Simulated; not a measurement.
# CH5CdNS: results and run times by method

CH5CdNS has 9 atoms, and is taken here as neutral and with spin multiplicity 3, which need not be its ground state. A run at the PBE0/def2-TZVPD level (205 basis functions) took 25 s, on 2 threads of an Arm Neoverse V1.

Neighbour distances include: Cd–S 2.87 Å, Cd–N 2.69 Å, C–S 1.77 Å, N–H 1.02 Å. Single points, run with an electronic-structure code. Settings: unrestricted. Each run used 2 threads of an Arm Neoverse V1.

| Method | Basis | Energy (hartree) | Wall time | Notes |
| --- | --- | --- | --- | --- |
| r²SCAN-D4 | def2-SVP (102 functions) | −661.48458 | 4.2 s | no search from other starts; core potential |
| HF | STO-3G (51 functions) | −5898.68807 | 2.3 s |  |

No cost ratio is given, since the runs differ in settings.

Another geometry was used too. Neighbour distances include: Cd–S 2.34 Å, Cd–N 2.01 Å, C–S 1.83 Å, N–H 1.02 Å. Single point, computed with an electronic-structure code. Settings: def2-TZVPD (205 functions); unrestricted; core potential. PBE0 took 25 s on 2 threads of an Arm Neoverse V1. Result: energy −661.48713 hartree.

The PBE0/def2-TZVPD run was launched with `dft run input.yaml --threads 2 --pin off --max-ram 5220MiB --events-out events.jsonl --progress --plain --runs-dir runs`.

Each time is the wall time of a single run on a host shared with other jobs, which makes it rough. The program was a development build of December 2026, and later builds may differ in speed. Unless noted, its times include a search for a lower state from other starts. The results hold for the settings shown, and need not be converged.
